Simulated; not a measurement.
The cost of calculations on CH6BNSe

CH6BNSe (SMILES C[Se]BN) has 10 atoms, and is taken here as neutral and with spin multiplicity 1. A run at the CCSD(T)/def2-SVP level (104 basis functions) needed 10 s, on 2 threads of an Arm Neoverse V1. Every run below took under a minute.

Neighbour distances include: C–Se 1.95 Å, B–Se 1.94 Å, B–N 1.39 Å, N–H 1.01 Å. Single points, run with an electronic-structure code. Hardware for each run: 2 threads of an Arm Neoverse V1.

Method   Basis                       Energy (hartree)  Correlation energy (hartree)  HOMO–LUMO gap (eV)  Dipole (D)  Wall time  Notes
PBE0     def2-TZVPD (222 functions)  −2522.54942       –                             6.19                2.87        8.7 s      also forces
MP2      def2-TZVPP (225 functions)  −2521.22349       −0.77189                      –                   –           5.4 s      12 frozen orbitals
CCSD(T)  def2-SVP (104 functions)    −2520.71437       −0.69794                      –                   –           10 s       12 frozen orbitals

No ratio to PBE0/def2-TZVPD is drawn for MP2/def2-TZVPP or CCSD(T)/def2-SVP, since the runs differ in settings.

Another geometry was used too. Neighbour distances include: C–Se 1.97 Å, B–Se 1.94 Å, B–N 1.38 Å, N–H 1.01 Å. Single point, computed with an electronic-structure code. Settings: def2-SVP (104 functions); no search from other starts. r²SCAN-D4 took 2.1 s on 2 threads of an Arm Neoverse V1. Result: energy −2522.47079 hartree.

The CCSD(T)/def2-SVP run was launched with:
    dft run input.yaml --threads 2 --pin off --max-ram 4350MiB --events-out events.jsonl --progress --plain --runs-dir runs

Times are wall-clock times, each measured once on a shared host, where other jobs can slow it. The program was a development build of December 2026, and later builds may differ in speed. Unless noted, its times include a search for a lower state from other starts. The results hold for the settings shown, and need not be converged.
